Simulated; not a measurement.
How long does PBE0 take for Au2H4?

Au2H4 has 6 atoms, and is taken here as neutral and with spin multiplicity 3, which need not be its ground state. A run at the PBE0-D4/def2-TZVP level (104 basis functions) needed 4.3 s, on 4 threads of an Arm Neoverse V2. Every run below took under ten seconds.

Neighbour distances: Au–Au 2.64 Å, Au–H 1.85 Å. Single points, run with an electronic-structure code. Settings: def2-TZVP (104 functions); unrestricted; no search from other starts; core potential. Hardware for each run: 4 threads of an Arm Neoverse V2.

Method     Energy (hartree)  Wall time  Notes
PBE-D4     −273.78547        3.2 s      started from an earlier run
r²SCAN-D4  −273.82112        7.5 s      started from an earlier run
PBE0-D4    −273.69220        4.3 s

No ratio to PBE-D4 is drawn for r²SCAN-D4 or PBE0-D4, because of different settings or a start from an earlier run.

The PBE0-D4 run was launched with:
    dft run in.yaml --threads 4 --pin off --events-out ev --progress --plain --max-ram 3916MiB

Times are wall-clock times, each measured once on a shared host, where other jobs can slow it. The program was a development build of December 2026, and later builds may differ in speed. Results belong to these settings; their convergence is not shown here.
